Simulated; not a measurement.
# Timings for C2H6BGaO: LDA, CCSD(T) and more

C2H6BGaO (SMILES O[B]1C[CH2][GaH]1) has 11 atoms, and is taken here as neutral and with spin multiplicity 1. A run at the CCSD(T)/def2-TZVPP level (256 basis functions) needed 51 s, on 4 threads of an Intel Xeon 6975P-C (Granite Rapids).

Neighbour distances include: Ga–C 2.02 Å, Ga–B 2.14 Å, B–O 1.35 Å, C–C 1.55 Å. Single points, computed with an electronic-structure code. Each run used 4 threads of an Intel Xeon 6975P-C (Granite Rapids).

| Method | Basis | Energy (hartree) | Correlation energy (hartree) | HOMO–LUMO gap (eV) | Dipole (D) | Wall time | Notes |
| --- | --- | --- | --- | --- | --- | --- | --- |
| LDA | def2-TZVPP (256 functions) | −2100.22817 | – | 2.38 | – | 0.80 s |  |
| revPBE-D4 | def2-TZVPP (256 functions) | −2104.65103 | – | 2.52 | – | 1.2 s |  |
| B97M-V | def2-TZVPP (256 functions) | −2104.44469 | – | 2.78 | – | 4.6 s |  |
| r²SCAN-D4 | def2-TZVPP (256 functions) | −2104.70848 | – | 2.87 | 1.16 | 2.5 s | also forces |
| HSE06-D4 | def2-TZVPP (256 functions) | −2104.35148 | – | 3.59 | – | 1.9 s |  |
| PBE0-D4 | def2-TZVPP (256 functions) | −2104.36259 | – | 4.36 | – | 1.8 s |  |
| ωB97X-V | def2-TZVPP (256 functions) | −2104.59037 | – | 8.58 | – | 4.2 s |  |
| PBE-QIDH | def2-TZVPP (256 functions) | −2103.99085 | – | – | – | 3.4 s | 13 frozen orbitals |
| MP2 | def2-QZVPP (497 functions) | −2103.33640 | −1.19988 | – | – | 18 s | 13 frozen orbitals |
| RPA@PBE | def2-TZVPP (256 functions) | −2103.47447 | −1.45538 | – | – | 3.2 s | 13 frozen orbitals |
| CCSD(T) | def2-TZVPP (256 functions) | −2103.06051 | −0.97214 | – | – | 51 s | 13 frozen orbitals |

With matching settings and hardware, PBE-QIDH/def2-TZVPP took about 2.7 times as long as revPBE-D4/def2-TZVPP, RPA@PBE/def2-TZVPP about 2.6 times and CCSD(T)/def2-TZVPP about 40 times. No ratio to revPBE-D4/def2-TZVPP is drawn for r²SCAN-D4/def2-TZVPP or MP2/def2-QZVPP, since the runs differ in settings.

The CCSD(T)/def2-TZVPP run was launched with `dft run in.yaml --threads 4 --pin off --events-out ev --progress --plain --max-ram 10444MiB`.

Times are wall-clock times, each measured once on a shared host, where other jobs can slow it. The program was a development build of December 2026, and later builds may differ in speed. Unless noted, its times include a search for a lower state from other starts. The results hold for the settings shown, and need not be converged.
